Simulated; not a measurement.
Timings for GeSe2: PBE, CCSD(T) and more

GeSe2 has 3 atoms, and is taken here with a charge of +1 and with spin multiplicity 2. A run at the CCSD(T)/def2-SVP level (96 basis functions) needed 33 s, on 4 threads of an Arm Neoverse V1, building on an earlier run. Every run below took under a minute.

Neighbour distances: Ge–Se 2.15 Å. Single points, run with an electronic-structure code. Settings: unrestricted; no search from other starts; started from an earlier run. Hardware for each run: 4 threads of an Arm Neoverse V1.

Method     Basis                      Energy (hartree)  Correlation energy (hartree)  Wall time  Notes
PBE-D4     def2-TZVP (144 functions)  −6878.81872       –                             18 s       also forces
r²SCAN-D4  def2-TZVP (144 functions)  −6879.80568       –                             17 s
HF         def2-TZVP (144 functions)  −6874.80732       –                             11 s
PBE0-D4    def2-TZVP (144 functions)  −6879.00747       –                             25 s
PBE-QIDH   def2-TZVP (144 functions)  −6878.02663       –                             26 s       27 frozen orbitals
CCSD(T)    def2-SVP (96 functions)    −6874.61179       −0.66694                      33 s       27 frozen orbitals

No ratio to PBE-D4/def2-TZVP is drawn for the higher levels, since the runs differ in settings. ⟨S²⟩ of the unrestricted determinant reaches 1.13, against 0.75 for a pure spin state.

The CCSD(T)/def2-SVP run was launched with:
    dft run in.yaml --threads 4 --pin off --events-out ev --progress --plain --max-ram 3916MiB

Times are wall-clock times, each measured once on a host shared with other jobs, which makes it rough. The times of the program are those of a development build of December 2026. The results hold for the settings shown, and need not be converged.
